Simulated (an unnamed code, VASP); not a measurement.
# The cost of calculations on Li3SI

The system is a crystal of composition Li3SI. A run at the HSE06 level (5 atoms, 4×4×4 k mesh) needed 4.4 min in VASP, on one NVIDIA H100 GPU and 1 MPI rank on an AMD EPYC 7R13 (Zen 3).

Cell: 5 atoms, space group Pm-3m, edges of 4.737 Å, angles of 90°, 21.26 Å³ per atom. Single points, run with VASP 6.6.1. Settings: plane waves to 520 eV with PAW (I, Li_sv, S); a 4×4×4 k mesh; no spin polarisation.
- LDA: 22 s on one NVIDIA H100 GPU and 1 MPI rank on an AMD EPYC 7R13 (Zen 3); gap 3.30 eV
- PBE (also fields on a grid): 28 s with 1 MPI rank on an Intel Xeon Platinum 8259CL (Cascade Lake); gap 3.51 eV
- HSE06 (PRECFOCK = Fast): 4.4 min on one NVIDIA H100 GPU and 1 MPI rank on an AMD EPYC 7R13 (Zen 3); gap 4.48 eV

No ratio to PBE is drawn for HSE06, since the runs differ in hardware and settings. The gap is 0.97 eV wider with HSE06 than with PBE. The time of HSE06 includes a first step with PBE, which took 16 s.

Starting cell: 5 atoms, space group Pm-3m, edges of 4.679 Å, angles of 90°, 20.48 Å³ per atom. Relaxation of cell and atoms, computed with the unnamed code. Settings: plane waves to 500 eV with PAW; a 6×6×6 k mesh; no spin polarisation; r²SCAN+rVV10. Result: relaxed volume 20.86 Å³/atom, gap 4.05 eV.

Each step of the HSE06 run was launched with `mpirun -np 1 vasp_std > vasp.out`.

Times are wall-clock times, each measured once on a shared host, where other jobs can slow it. Other jobs may have used the GPU too. Gaps are read on the k mesh, which can miss the band edges. Results belong to these settings; their convergence is not shown here.
